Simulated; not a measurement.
# Timings for TiZn16Si15P32: r²SCAN and HSE06

The system is a supercell of composition TiZn16Si15P32. A run at the HSE06 level (64 atoms, 1×1×1 shifted k mesh) took 36 s, on one NVIDIA GB300 GPU and 8 threads of an Arm Neoverse V2.

Cell: 64 atoms, edges of 10.705, 10.705 and 10.445 Å, angles of 90°, 18.70 Å³ per atom. Single points with forces, populations and analysis of states, run with an electronic-structure code. Settings: a 1×1×1 shifted k mesh; no spin polarisation; symmetry off. Each run used one NVIDIA GB300 GPU and 8 threads of an Arm Neoverse V2.

| Method | Basis | Gap (eV) | Largest force (eV/Å) | Wall time |
| --- | --- | --- | --- | --- |
| r²SCAN | PAW, 500 eV | 0.61 | 0.184 | 6.9 s |
| HSE06 | PAW, 420 eV | 1.27 | 0.379 | 36 s |

No cost ratio is given, since the runs differ in settings.

The HSE06 run was launched with `dft run in.yaml --threads 8 --pin off --max-ram 118750MiB --runs-dir r --events-out ev --progress --plain --backend cuda --devices 0,`.

Times are wall-clock times, each measured once on a shared host, where other jobs can slow it. Other jobs may have used the GPU too. The program was a development build of December 2026, and later builds may differ in speed. Gaps lie between the cell's highest filled and lowest empty level on the k mesh. Results belong to these settings; their convergence is not shown here.
